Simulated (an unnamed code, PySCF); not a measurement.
Si4H10O: results and run times by method

Si4H10O (SMILES O[SiH2][SiH]([SiH3])[SiH3]) has 15 atoms, and is taken here as neutral and with spin multiplicity 1. A run at the MP2/def2-TZVPP level (339 basis functions) finished in 11 s in the unnamed code, on 2 threads of an Intel Xeon Platinum 8375C (Ice Lake). Every run below took under five minutes.

Neighbour distances: Si–Si 2.34 to 2.35 Å, Si–O 1.68 Å, Si–H 1.49 to 1.50 Å, O–H 0.97 Å. Single points, run with the unnamed code. Each run used 2 threads of an Intel Xeon Platinum 8375C (Ice Lake).

Method   Basis                       Energy (hartree)  Correlation energy (hartree)  HOMO–LUMO gap (eV)  Dipole (D)  Wall time  Notes
PBE0     def2-SVPD (199 functions)   −1238.25185       –                             7.05                1.36        8.4 s      also forces
MP2      def2-TZVPP (339 functions)  −1237.27881       −0.74893                      –                   –           11 s       21 frozen orbitals
CCSD(T)  def2-SVP (136 functions)    −1236.71538       −0.69672                      –                   –           14 s       21 frozen orbitals

No ratio to PBE0/def2-SVPD is drawn for MP2/def2-TZVPP or CCSD(T)/def2-SVP, since the runs differ in settings.

Another geometry was used too. Neighbour distances: Si–Si 2.34 to 2.35 Å, Si–O 1.68 Å, Si–H 1.49 to 1.50 Å, O–H 0.96 Å. NMR calculations, run with PySCF 2.14.0 (with in-house routines). Settings: density fitting. Hardware for each run: 1 thread of an Arm Neoverse V2.

Method  Basis                     Mean H shielding (ppm)  HOMO–LUMO gap (eV)  Notes
PBE     pcSseg-2 (348 functions)  27.34                   5.16
PBE0    pcSseg-1 (163 functions)  27.61                   7.30                also field gradients and fields on a grid

Another geometry was used too. Neighbour distances: Si–Si 2.31 to 2.33 Å, Si–O 1.64 Å, Si–H 1.47 to 1.49 Å, O–H 0.95 Å. Single point, computed with the unnamed code. Settings: def2-SVP (136 functions); no search from other starts. r²SCAN-D4 took 4.2 s on 2 threads of an Intel Xeon Platinum 8375C (Ice Lake). Result: energy −1238.65633 hartree, HOMO–LUMO gap 5.99 eV.

The MP2/def2-TZVPP run was launched with:
    dft run input.yaml --threads 2 --pin off --max-ram 5220MiB --events-out events.jsonl --progress --plain --runs-dir runs

Each time is the wall time of a single run on a shared host, where other jobs can slow it. The unnamed code was a development build of December 2026, and later builds may differ in speed. Unless noted, its times include a search for a lower state from other starts. Results belong to these settings; their convergence is not shown here.
